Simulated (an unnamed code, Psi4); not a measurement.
# How long does CCSD(T) take for CH5AlO3?

CH5AlO3 (SMILES C[O][Al]([OH])[OH]) has 10 atoms, and is taken here as neutral and with spin multiplicity 1. A run at the CCSD(T)/def2-TZVPP level (236 basis functions) took 2.0 min in the unnamed code, on 4 threads of an Arm Neoverse V1.

Neighbour distances: Al–O 1.68 to 1.69 Å, C–O 1.40 Å, O–H 0.96 Å, C–H 1.10 Å. Single points, computed with the unnamed code. Each run used 4 threads of an Arm Neoverse V1.

| Method | Basis | Energy (hartree) | Correlation energy (hartree) | HOMO–LUMO gap (eV) | Dipole (D) | Wall time | Notes |
| --- | --- | --- | --- | --- | --- | --- | --- |
| BLYP-D4 | def2-TZVPP (236 functions) | −509.47008 | – | 5.20 | – | 1.7 s |  |
| revPBE-D4 | def2-TZVPP (236 functions) | −509.37681 | – | 5.35 | – | 1.6 s |  |
| B97M-V | def2-TZVPP (236 functions) | −509.37728 | – | 5.84 | – | 8.0 s |  |
| r²SCAN-D4 | def2-TZVPP (236 functions) | −509.34947 | – | 6.12 | 0.33 | 4.0 s | also forces |
| HSE06-D4 | def2-TZVPP (236 functions) | −509.08623 | – | 6.94 | – | 2.8 s |  |
| PBE0-D4 | def2-TZVPP (236 functions) | −509.10510 | – | 7.72 | – | 2.6 s |  |
| ωB97X-V | def2-TZVPP (236 functions) | −509.37762 | – | 12.15 | – | 7.0 s |  |
| PBE-QIDH | def2-TZVPP (236 functions) | −508.98317 | – | – | – | 5.5 s | 9 frozen orbitals |
| MP2 | def2-QZVPP (448 functions) | −508.65212 | −1.04551 | – | – | 24 s | 9 frozen orbitals |
| RPA@PBE | def2-TZVPP (236 functions) | −509.03574 | −1.50717 | – | – | 7.0 s | 9 frozen orbitals |
| CCSD(T) | def2-TZVPP (236 functions) | −508.60835 | −1.02265 | – | – | 2.0 min | 9 frozen orbitals |

At the same numerical settings on the same kind of machine, PBE-QIDH/def2-TZVPP took about 3.2 times as long as BLYP-D4/def2-TZVPP, RPA@PBE/def2-TZVPP about 4.1 times and CCSD(T)/def2-TZVPP about 72 times. No ratio to BLYP-D4/def2-TZVPP is drawn for r²SCAN-D4/def2-TZVPP or MP2/def2-QZVPP, since the runs differ in settings.

Another geometry was used too. Neighbour distances: Al–O 1.68 to 1.69 Å, C–O 1.40 Å, O–H 0.96 Å, C–H 1.09 to 1.10 Å. Single points, run with Psi4 1.11. Settings: density fitting. Hardware for each run: 2 threads of an Intel Xeon Platinum 8488C (Sapphire Rapids).

| Method | Basis | Energy (hartree) | Correlation energy (hartree) | HOMO–LUMO gap (eV) | Dipole (D) | Notes |
| --- | --- | --- | --- | --- | --- | --- |
| PBE-D4 | def2-TZVPP (236 functions) | −509.07776 | – | 5.28 | 0.33 |  |
| r²SCAN-D4 | def2-TZVPP (236 functions) | −509.34955 | – | 6.12 | 0.34 |  |
| ωB97M-V | def2-TZVPP (236 functions) | −509.40566 | – | 11.76 | 0.34 |  |
| MP2 | def2-QZVPP (448 functions) | −508.65173 | −1.04524 | – | – | 9 frozen orbitals; density fitting for correlation |
| CCSD(T) | def2-TZVPP (236 functions) | −508.60898 | −1.02337 | – | – | 9 frozen orbitals; density fitting for correlation |

No ratio to PBE-D4/def2-TZVPP is drawn for the higher levels, since the runs differ in settings.

The CCSD(T)/def2-TZVPP (unnamed code) run was launched with `dft run in.yaml --threads 4 --pin off --events-out ev --progress --plain --max-ram 10444MiB`.

Times are wall-clock times, each measured once on a shared host, where other jobs can slow it. The unnamed code was a development build of December 2026, and later builds may differ in speed. Unless noted, its times include a search for a lower state from other starts. Results belong to these settings; their convergence is not shown here.
